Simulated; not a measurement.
# AuCuAl6: results and run times by method

The system is a crystal of composition AuCuAl6. A relaxation of cell and atoms at the r²SCAN level (16 atoms, 6×6×6 k mesh) finished in 4.2 min, on 2 threads of an Arm Neoverse V1. Every run below took under five minutes.

Starting cell: 16 atoms, space group P4/mmm, edges of 5.657, 5.657 and 7.706 Å, angles of 90°, 15.41 Å³ per atom. Relaxation of cell and atoms, computed with an electronic-structure code. Settings: plane waves to 500 eV with PAW; a 6×6×6 k mesh; no spin polarisation. r²SCAN took 4.2 min on 2 threads of an Arm Neoverse V1. Result: relaxed volume 15.39 Å³/atom, no gap.

Starting cell: 16 atoms, space group P4/mmm, edges of 5.671, 5.671 and 7.701 Å, angles of 90°, 15.48 Å³ per atom. Relaxation of cell and atoms, computed with an electronic-structure code. Settings: plane waves to 420 eV with PAW; a 6×6×6 k mesh; no spin polarisation. PBEsol took 1.9 min on 2 threads of an Intel Xeon Platinum 8488C (Sapphire Rapids). Result: relaxed volume 15.46 Å³/atom, no gap.

The r²SCAN run was launched with `dft run input.yaml --threads 2 --pin off --max-ram 5120MiB --backend cpu --events-out ev --progress --plain --runs-dir out`.

Each time is the wall time of a single run on a shared host, where other jobs can slow it. The program was a development build of December 2026, and later builds may differ in speed. Results belong to these settings; their convergence is not shown here.
